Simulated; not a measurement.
# C2HMgN at 2 levels of theory: results, times and hardware

C2HMgN (SMILES N#C[C][MgH]) has 5 atoms, and is taken here as neutral and with spin multiplicity 3, which need not be its ground state. A run at the r²SCAN-D4/def2-SVP level (65 basis functions) took 2.2 s, on 1 thread of an Arm Neoverse V2.

Neighbour distances: Mg–C 2.06 Å, C–N 1.20 Å, C–C 1.30 Å, Mg–H 1.59 Å. Single points, run with an electronic-structure code. Settings: unrestricted. Each one ran with 1 thread of an Arm Neoverse V2.

| Method | Basis | Energy (hartree) | Wall time | Notes |
| --- | --- | --- | --- | --- |
| r²SCAN-D4 | def2-SVP (65 functions) | −331.24225 | 2.2 s | no search from other starts |
| HF | STO-3G (25 functions) | −326.17514 | 0.12 s |  |

No cost ratio is given, since the runs differ in settings. ⟨S²⟩ of the unrestricted determinant reaches 2.42, against 2.00 for a pure spin state.

The r²SCAN-D4/def2-SVP run was launched with `dft run input.yaml --threads 1 --pin off --max-ram 2610MiB --events-out events.jsonl --progress --plain --runs-dir runs`.

Each time is the wall time of a single run on a host shared with other jobs, which makes it rough. The times of the program are those of a development build of December 2026. Unless noted, its times include a search for a lower state from other starts. Results belong to these settings; their convergence is not shown here.
